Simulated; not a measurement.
# What PBE and CCSD(T) cost for Si2H4O4Cl4

Si2H4O4Cl4 has 14 atoms, and is taken here as neutral and with spin multiplicity 1. A run at the CCSD(T)/def2-TZVPP level took 28 s, on one NVIDIA H100 GPU and 4 threads of an AMD EPYC 7R13 (Zen 3). Every run below took under a minute.

Neighbour distances: Si–Cl 2.03 to 2.04 Å, Si–O 1.64 to 1.65 Å, O–H 0.96 Å. No bond of normal length joins SiCl4 and SiH4O4, which come within 2.71 Å. Single points, run with an electronic-structure code. Settings: def2-TZVPP. Each run used one NVIDIA H100 GPU and 4 threads of an AMD EPYC 7R13 (Zen 3).

| Method | Energy (hartree) | Dipole (D) | Wall time | Notes |
| --- | --- | --- | --- | --- |
| LDA | −2713.35816 | 0.42 | 8.2 s | also forces |
| PBE-D4 | −2722.39788 | 0.41 | 9.0 s | also forces |
| B97M-V | −2723.03659 | 0.41 | 8.6 s | also forces |
| r²SCAN-D4 | −2723.44546 | 0.42 | 7.3 s | also forces |
| B3LYP-D4 | −2723.86892 | 0.41 | 11 s | also forces |
| PBE0-D4 | −2722.59841 | 0.42 | 8.9 s | also forces |
| ωB97M-V | −2723.55502 | 0.42 | 7.6 s | also forces |
| PBE-QIDH | −2722.05207 | – | 5.9 s |  |
| MP2 | −2720.25861 | – | 7.8 s |  |
| CCSD(T) | −2720.40741 | – | 28 s |  |

No ratio to PBE-D4 is drawn for the higher levels, because of different settings or a GPU on a shared host.

Times are wall-clock times, each measured once on a shared host, where other jobs can slow it. Other jobs may have used the GPU too. The times of the program are those of a development build of December 2026. Unless noted, its times include a search for a lower state from other starts. Results belong to these settings; their convergence is not shown here.
